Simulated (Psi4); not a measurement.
# What BLYP and MP3 cost for C2H2Cl2

C2H2Cl2 (SMILES [CH2+][C](Cl)Cl) has 6 atoms, and is taken here with a charge of +1 and with spin multiplicity 4, which need not be its ground state. A run at the MP3/aug-cc-pVDZ level (118 basis functions) needed 44 s in Psi4, on 1 thread of an Intel Xeon 6975P-C (Granite Rapids). Every run below took under five minutes.

Neighbour distances: C–Cl 1.70 Å, C–C 1.37 Å, C–H 1.08 Å. Single points, run with Psi4 1.11. Settings: aug-cc-pVDZ (118 functions); unrestricted.
- BLYP (also forces): 56 s on 1 thread of an AMD EPYC 9R45 (Zen 5); energy −997.22195 hartree
- r²SCAN: 89 s on 1 thread of an AMD EPYC 9R45 (Zen 5); energy −997.15372 hartree
- ωB97X-V: 2.4 min on 1 thread of an Intel Xeon 6975P-C (Granite Rapids); energy −997.07050 hartree
- DSD-PBEP86 (12 frozen orbitals; density fitting for correlation): 42 s on 1 thread of an Intel Xeon 6975P-C (Granite Rapids); energy −996.39447 hartree
- MP3 (12 frozen orbitals): 44 s on 1 thread of an Intel Xeon 6975P-C (Granite Rapids); energy −995.91292 hartree, correlation energy −0.55455 hartree

No ratio to BLYP is drawn for the higher levels, since the runs differ in hardware or settings.

The MP3 run was launched with `python run.py`.

Times are wall-clock times, each measured once on a host shared with other jobs, which makes it rough. Results belong to these settings; their convergence is not shown here.
